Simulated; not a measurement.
# What PBE and B2PLYP cost for C4H14In2O2

C4H14In2O2 has 22 atoms, and is taken here with a charge of +1 and with spin multiplicity 2. A run at the B2PLYP/def2-TZVP level (370 basis functions) finished in 9.5 s, on one NVIDIA H100 GPU and 2 threads of an AMD EPYC 7R13 (Zen 3), building on an earlier run. Every run below took under a minute.

Neighbour distances include: In–In 3.39 Å, In–O 2.20 to 2.21 Å, C–O 1.42 Å, C–C 1.52 Å. Single points, run with an electronic-structure code. Settings: def2-TZVP (370 functions); unrestricted; no search from other starts; core potential. Hardware for each run: one NVIDIA H100 GPU and 2 threads of an AMD EPYC 7R13 (Zen 3).
- PBE-D4 (started from an earlier run): 12 s; energy −691.02573 hartree
- PBE0-D4: 21 s; energy −691.02903 hartree
- B2PLYP (14 frozen orbitals; started from an earlier run): 9.5 s; energy −690.67107 hartree

No ratio to PBE-D4 is drawn for PBE0-D4 or B2PLYP, because of different settings or a start from an earlier run.

The B2PLYP run was launched with `dft run in.yaml --threads 2 --pin off --events-out ev --progress --plain --max-ram 32768MiB --backend cuda --devices 0, --max-vram 18GiB`.

Times are wall-clock times, each measured once on a host shared with other jobs, which makes it rough. Other jobs may have used the GPU too. The times of the program are those of a development build of December 2026. Results belong to these settings; their convergence is not shown here.
